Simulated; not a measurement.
Timings for AsNH: PBE, CCSD(T) and more

AsNH has 3 atoms, and is taken here with a charge of +1 and with spin multiplicity 1. A run at the CCSD(T)/def2-QZVPP level (176 basis functions) needed 26 s, on 1 thread of an Arm Neoverse V1. Every run below took under five minutes.

Neighbour distances: As–N 1.68 Å, N–H 1.02 Å. Single points, computed with an electronic-structure code. Settings: def2-QZVPP (176 functions). Each run used 1 thread of an Arm Neoverse V1.

Method   Energy (hartree)  Correlation energy (hartree)  Wall time  Notes
BLYP     −2291.00556       –                             4.8 s      unrestricted
PBE      −2290.55731       –                             4.4 s      unrestricted
B97M-V   −2290.51623       –                             20 s       unrestricted
r²SCAN   −2290.90050       –                             15 s       unrestricted
HF       −2288.96819       –                             44 s       unrestricted
B3LYP    −2290.98764       –                             10 s       unrestricted
PBE0     −2290.60257       –                             21 s       unrestricted
ωB97M-V  −2290.79988       –                             58 s       unrestricted
B2PLYP   −2290.50187       –                             64 s       15 frozen orbitals; unrestricted
CCSD(T)  −2289.32910       −0.37797                      26 s       15 frozen orbitals

No ratio to PBE is drawn for the higher levels, because of different settings or searches for a lower state. ⟨S²⟩ of the unrestricted determinant reaches 0.78, against 0.00 for a pure spin state.

The CCSD(T) run was launched with:
    dft run in.yaml --threads 1 --pin off --events-out ev --progress --plain --max-ram 2393MiB

Each time is the wall time of a single run on a shared host, where other jobs can slow it. The times of the program are those of a development build of December 2026. Unless noted, its times include a search for a lower state from other starts. The results hold for the settings shown, and need not be converged.
